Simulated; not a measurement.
# CH7GaMgSi: results and run times by method

CH7GaMgSi (SMILES [MgH2-][Ga+][CH2][SiH3]) has 11 atoms, and is taken here as neutral and with spin multiplicity 1. A run at the r²SCAN-D4/def2-SVP level (117 basis functions) needed 2.8 s, on 2 threads of an Arm Neoverse V1.

Neighbour distances include: Mg–Ga 2.78 Å, Ga–C 2.16 Å, Si–C 1.88 Å, Si–H 1.47 to 1.51 Å. Single points, run with an electronic-structure code. Each run used 2 threads of an Arm Neoverse V1.
- r²SCAN-D4 (def2-SVP, 117 functions; no search from other starts): 2.8 s; energy −2456.13801 hartree
- HF (STO-3G, 48 functions): 1.3 s; energy −2424.93789 hartree

No ratio is drawn from the two times, since the runs differ in settings.

The r²SCAN-D4/def2-SVP run was launched with `dft run input.yaml --threads 2 --pin off --max-ram 4350MiB --events-out events.jsonl --progress --plain --runs-dir runs`.

Times are wall-clock times, each measured once on a host shared with other jobs, which makes it rough. The program was a development build of December 2026, and later builds may differ in speed. Unless noted, its times include a search for a lower state from other starts. The results hold for the settings shown, and need not be converged.
